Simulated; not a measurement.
# AlSi2 at 3 levels of theory: results, times and hardware

AlSi2 has 3 atoms, and is taken here as neutral and with spin multiplicity 2. A run at the PBE0-D4/def2-TZVP level (111 basis functions) finished in 7.5 s, on 4 threads of an Arm Neoverse V1. Every run below took under ten seconds.

Neighbour distances: Si–Si 2.25 Å, Al–Si 2.36 Å. Single points, computed with an electronic-structure code. Settings: def2-TZVP (111 functions); unrestricted. Each one ran with 4 threads of an Arm Neoverse V1.
- PBE-D4 (no search from other starts; started from an earlier run): 3.0 s; energy −820.91960 hartree
- r²SCAN-D4 (no search from other starts; started from an earlier run): 7.5 s; energy −821.25259 hartree
- PBE0-D4: 7.5 s; energy −820.98078 hartree

No ratio to PBE-D4 is drawn for r²SCAN-D4 or PBE0-D4, because of different settings or a start from an earlier run. ⟨S²⟩ of the unrestricted determinant reaches 1.06, against 0.75 for a pure spin state.

The PBE0-D4 run was launched with `dft run in.yaml --threads 4 --pin off --events-out ev --progress --plain --max-ram 3916MiB`.

Each time is the wall time of a single run on a shared host, where other jobs can slow it. The program was a development build of December 2026, and later builds may differ in speed. Unless noted, its times include a search for a lower state from other starts. The results hold for the settings shown, and need not be converged.
